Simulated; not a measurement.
# CClF3Si: results and run times by method

CClF3Si (SMILES F[Si-](F)(F)=[C+]Cl) has 6 atoms, and is taken here as neutral and with spin multiplicity 3, which need not be its ground state. A run at the MP2/def2-TZVPP level (208 basis functions) finished in 13 s, on 1 thread of an Intel Xeon Platinum 8259CL (Cascade Lake). Every run below took under a minute.

Neighbour distances: C–Cl 1.65 Å, Si–F 1.60 Å, Si–C 1.81 Å. Single points, computed with an electronic-structure code. Settings: unrestricted. Hardware for each run: 1 thread of an Intel Xeon Platinum 8259CL (Cascade Lake).

| Method | Basis | Energy (hartree) | Correlation energy (hartree) | Dipole (D) | Wall time | Notes |
| --- | --- | --- | --- | --- | --- | --- |
| PBE0 | def2-TZVPD (246 functions) | −1087.00201 | – | 1.92 | 33 s | also forces |
| MP2 | def2-TZVPP (208 functions) | −1086.07482 | −1.14247 | – | 13 s | 14 frozen orbitals |
| CCSD(T) | def2-SVP (92 functions) | −1085.11827 | −0.90008 | – | 38 s | 14 frozen orbitals |

No ratio to PBE0/def2-TZVPD is drawn for MP2/def2-TZVPP or CCSD(T)/def2-SVP, since the runs differ in settings.

The MP2/def2-TZVPP run was launched with `dft run input.yaml --threads 1 --pin off --max-ram 2610MiB --events-out events.jsonl --progress --plain --runs-dir runs`.

Times are wall-clock times, each measured once on a host shared with other jobs, which makes it rough. The program was a development build of December 2026, and later builds may differ in speed. Unless noted, its times include a search for a lower state from other starts. Results belong to these settings; their convergence is not shown here.
